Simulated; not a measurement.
# Timings for Hf7PO16: PBE, HSE06 and more

The system is a supercell of composition Hf7PO16. A run at the HSE06 level (24 atoms, 1×1×1 shifted k mesh) finished in 34 s, on one NVIDIA H100 GPU and 2 threads of an AMD EPYC 7R13 (Zen 3), building on an earlier run. Every run below took under a minute.

Cell: 24 atoms, edges of 7.192, 7.352 and 7.330 Å, angles of 58.7°, 60.8° and 60.5°, 11.41 Å³ per atom. Single points with forces, computed with an electronic-structure code. Settings: a 1×1×1 shifted k mesh; spin-polarised; total moment held. Each one ran with one NVIDIA H100 GPU and 2 threads of an AMD EPYC 7R13 (Zen 3).
- PBE (plane waves to 550 eV with PAW (an earlier set)): 3.0 s; gap 1.17 eV, largest force 0.008 eV/Å, net moment 1.00 μB
- r²SCAN (plane waves to 500 eV with PAW (an earlier set)): 10 s; gap 1.98 eV, largest force 0.910 eV/Å, net moment 1.00 μB
- HSE06 (plane waves to 420 eV with PAW (an earlier set); started from an earlier run; also populations, field gradients and analysis of states): 34 s; gap 2.79 eV, largest force 1.129 eV/Å, net moment 1.00 μB

No ratio to PBE is drawn for r²SCAN or HSE06, since the runs differ in settings.

Each time is the wall time of a single run on a shared host, where other jobs can slow it. Other jobs may have used the GPU too. The program was a development build of December 2026, and later builds may differ in speed. With spin, its times can include a search for a lower state. Gaps lie between the cell's highest filled and lowest empty level on the k mesh. The 1×1×1 mesh is coarse, and a denser one would cost more. Results belong to these settings; their convergence is not shown here.
